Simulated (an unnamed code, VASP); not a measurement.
# The cost of calculations on Rb2PtF6

The system is a crystal of composition Rb2PtF6. A relaxation of cell and atoms at the r²SCAN+rVV10 level (9 atoms, 6×6×8 k mesh) needed 2.4 min in the unnamed code, on 4 threads of an Arm Neoverse V1.

Starting cell: 9 atoms, space group P-62m, edges of 6.814, 6.814 and 3.404 Å, angles of 90°, 90° and 120°, 15.21 Å³ per atom. Relaxation of cell and atoms, run with the unnamed code. Further output: fields on a grid. Settings: plane waves to 500 eV with PAW; a 6×6×8 k mesh; no spin polarisation. r²SCAN+rVV10 took 2.4 min on 4 threads of an Arm Neoverse V1. Result: relaxed volume 14.99 Å³/atom, no gap.

The cell is the same as at the start above. Single point with forces and stress, computed with VASP 6.6.1. Settings: plane waves to 600 eV with PAW (F, Pt, Rb_sv); a 6×6×6 k mesh; no spin polarisation; PBEsol with 1 MPI rank on an Intel Xeon. Result: no gap, pressure −0.1 GPa, largest force 0.035 eV/Å.

The r²SCAN+rVV10 run was launched with `dft run input.yaml --threads 4 --pin off --max-ram 4608MiB --backend cpu --events-out ev --progress --plain --runs-dir out`.

Times are wall-clock times, each measured once on a host shared with other jobs, which makes it rough. The times of the unnamed code are those of a development build of December 2026. Results belong to these settings; their convergence is not shown here.
